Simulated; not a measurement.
# What HF and r²SCAN cost for GeSi2NH

GeSi2NH (SMILES [Si]=N[Si]#[GeH]) has 5 atoms, and is taken here as neutral and with spin multiplicity 3, which need not be its ground state. A run at the r²SCAN-D4/def2-SVP level (87 basis functions) finished in 2.1 s, on 2 threads of an Intel Xeon Platinum 8375C (Ice Lake).

Neighbour distances: Ge–Si 2.34 Å, Si–N 1.62 to 1.68 Å, Ge–H 1.67 Å. Single points, computed with an electronic-structure code. Settings: unrestricted. Each one ran with 2 threads of an Intel Xeon Platinum 8375C (Ice Lake).

| Method | Basis | Energy (hartree) | Wall time | Notes |
| --- | --- | --- | --- | --- |
| r²SCAN-D4 | def2-SVP (87 functions) | −2710.70535 | 2.1 s | no search from other starts |
| HF | STO-3G (42 functions) | −2677.15310 | 2.5 s |  |

No ratio is drawn from the two times, since the runs differ in settings. ⟨S²⟩ of the unrestricted determinant reaches 2.41, against 2.00 for a pure spin state.

The r²SCAN-D4/def2-SVP run was launched with `dft run input.yaml --threads 2 --pin off --max-ram 4350MiB --events-out events.jsonl --progress --plain --runs-dir runs`.

Times are wall-clock times, each measured once on a host shared with other jobs, which makes it rough. The times of the program are those of a development build of December 2026. Unless noted, its times include a search for a lower state from other starts. The results hold for the settings shown, and need not be converged.
